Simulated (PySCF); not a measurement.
# AlNH3Br: results and run times by method

The system is AlNH3Br in a periodic box. A run at the G₀W₀@PBE0 level (6 atoms, 1×1×1 k mesh) needed 26 s in PySCF, on 2 threads of an Intel Xeon at 2.7 GHz, building on an earlier run.

Cell: 6 atoms, edges of 12.000, 13.000 and 13.000 Å, angles of 90°. Single points, computed with PySCF 2.14.0. Settings: Gaussian basis 6-31g* (all-electron); a 1×1×1 k mesh; no spin polarisation; integrals read from an earlier run. Each one ran with 2 threads of an Intel Xeon at 2.7 GHz.

| Method | Gap (eV) | Correlation energy (eV/atom) | Wall time | Notes |
| --- | --- | --- | --- | --- |
| RPA@PBE | – | −3.160 | 37 s | 15 frozen bands; time includes a second solve with a finite-size correction |
| G₀W₀@PBE0 | 10.74 | – | 26 s | 15 frozen bands |

No ratio is drawn from the two times, because of a start from an earlier run. The 10.74 eV of G₀W₀@PBE0 is a quasiparticle gap; its starting point has 7.17 eV.

The G₀W₀@PBE0 run was launched with `OMP_NUM_THREADS=2 python -u run.py > log`.

Times are wall-clock times, each measured once on a shared host, where other jobs can slow it. Gaps lie between the cell's highest filled and lowest empty level on the k mesh. Results belong to these settings; their convergence is not shown here.
